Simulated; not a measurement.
# How long does CCSD(T) take for CH5GeO?

CH5GeO (SMILES [CH2+][O][GeH3]) has 8 atoms, and is taken here with a charge of +1 and with spin multiplicity 1. A run at the CCSD(T)/def2-TZVPP level (180 basis functions) finished in 69 s, on 2 threads of an Arm Neoverse V1. Every run below took under five minutes.

Neighbour distances: Ge–O 1.96 Å, C–O 1.22 Å, Ge–H 1.52 to 1.53 Å, C–H 1.09 to 1.10 Å. Single points, computed with an electronic-structure code. Settings: def2-TZVPP (180 functions). Each run used 2 threads of an Arm Neoverse V1.
- PBE-D4: 2.0 s; energy −2192.63050 hartree
- r²SCAN-D4: 4.9 s; energy −2193.00889 hartree
- B3LYP-D4: 2.9 s; energy −2193.14219 hartree
- PBE0-D4: 3.0 s; energy −2192.68988 hartree, HOMO–LUMO gap 7.12 eV
- ωB97M-V: 10 s; energy −2192.91573 hartree
- CCSD(T) (11 frozen orbitals): 69 s; energy −2191.47262 hartree, correlation energy −0.68133 hartree

With matching settings and hardware, r²SCAN-D4 took about 2.4 times as long as PBE-D4, ωB97M-V about 5.0 times and CCSD(T) about 35 times.

The CCSD(T) run was launched with `dft run in.yaml --threads 2 --pin off --events-out ev --progress --plain --max-ram 4352MiB`.

Each time is the wall time of a single run on a shared host, where other jobs can slow it. The program was a development build of December 2026, and later builds may differ in speed. Unless noted, its times include a search for a lower state from other starts. The results hold for the settings shown, and need not be converged.
